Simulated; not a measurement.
# C3H14GaNSi at 10 levels of theory: results, times and hardware

C3H14GaNSi has 20 atoms, and is taken here as neutral and with spin multiplicity 1. A run at the CCSD(T)/def2-TZVPP level finished in 16 s, on one NVIDIA H100 GPU and 2 threads of an AMD EPYC 7R13 (Zen 3). Every run below took under a minute.

Neighbour distances include: Ga–N 2.22 Å, Ga–C 1.99 Å, Si–N 1.79 Å, Si–H 1.49 Å. Single points, run with an electronic-structure code. Settings: def2-TZVPP.

| Method | Energy (hartree) | Dipole (D) | Wall time | Hardware | Notes |
| --- | --- | --- | --- | --- | --- |
| LDA | −2386.12120 | 3.58 | 11 s | 8 threads, Intel Xeon at 2.5 GHz (Skylake/Cascade Lake) | also forces |
| PBE-D4 | −2391.27796 | 3.61 | 13 s | 8 threads, Intel Xeon at 2.5 GHz (Skylake/Cascade Lake) | also forces |
| B97M-V | −2391.51338 | 3.61 | 29 s | 8 threads, Intel Xeon at 2.5 GHz (Skylake/Cascade Lake) | also forces |
| r²SCAN-D4 | −2391.82194 | 3.67 | 19 s | 8 threads, Intel Xeon at 2.5 GHz (Skylake/Cascade Lake) | also forces |
| B3LYP-D4 | −2392.07928 | 3.72 | 26 s | 8 threads, Intel Xeon at 2.5 GHz (Skylake/Cascade Lake) | also forces |
| PBE0-D4 | −2391.38061 | 3.69 | 26 s | 8 threads, Intel Xeon at 2.5 GHz (Skylake/Cascade Lake) | also forces |
| ωB97M-V | −2391.72374 | 3.71 | 37 s | 8 threads, Intel Xeon at 2.5 GHz (Skylake/Cascade Lake) | also forces |
| PBE-QIDH | −2390.92991 | – | 30 s | 8 threads, Intel Xeon at 2.5 GHz (Skylake/Cascade Lake) |  |
| MP2 | −2389.64930 | – | 34 s | 8 threads, Intel Xeon at 2.5 GHz (Skylake/Cascade Lake) |  |
| CCSD(T) | −2389.60162 | – | 16 s | 1 × NVIDIA H100 + 2 threads, AMD EPYC 7R13 (Zen 3) |  |

At the same numerical settings on the same kind of machine, r²SCAN-D4 took about 1.5 times as long as PBE-D4, and ωB97M-V about 2.8 times. No ratio to PBE-D4 is drawn for PBE-QIDH, MP2 or CCSD(T), since the runs differ in hardware or settings.

The MP2 run was launched with `dft run input.yaml --threads 8 --pin off --max-ram 18432MiB --backend cpu --events-out ev --progress --plain --runs-dir out`.

Each time is the wall time of a single run on a host shared with other jobs, which makes it rough. Other jobs may have used the GPU too. The times of the program are those of a development build of December 2026. Unless noted, its times include a search for a lower state from other starts. The results hold for the settings shown, and need not be converged.
